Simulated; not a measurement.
# What PBE and PBE0 cost for CH5BiS

CH5BiS has 8 atoms, and is taken here with a charge of +1 and with spin multiplicity 2. A run at the PBE0-D4/def2-TZVP level (148 basis functions) needed 2.6 s, on 4 threads of an Arm Neoverse V2, building on an earlier run. Every run below took under ten seconds.

Neighbour distances: Bi–S 2.53 Å, C–S 1.82 Å, Bi–H 1.79 to 1.80 Å, C–H 1.09 Å. Single points, computed with an electronic-structure code. Settings: def2-TZVP (148 functions); unrestricted; no search from other starts; core potential; started from an earlier run. Hardware for each run: 4 threads of an Arm Neoverse V2.

| Method | Energy (hartree) | Wall time |
| --- | --- | --- |
| PBE-D4 | −653.45960 | 1.9 s |
| r²SCAN-D4 | −653.70290 | 4.6 s |
| PBE0-D4 | −653.46937 | 2.6 s |

No ratio to PBE-D4 is drawn for r²SCAN-D4 or PBE0-D4, because of a start from an earlier run.

The PBE0-D4 run was launched with `dft run in.yaml --threads 4 --pin off --events-out ev --progress --plain --max-ram 3916MiB`.

Times are wall-clock times, each measured once on a host shared with other jobs, which makes it rough. The program was a development build of December 2026, and later builds may differ in speed. Results belong to these settings; their convergence is not shown here.
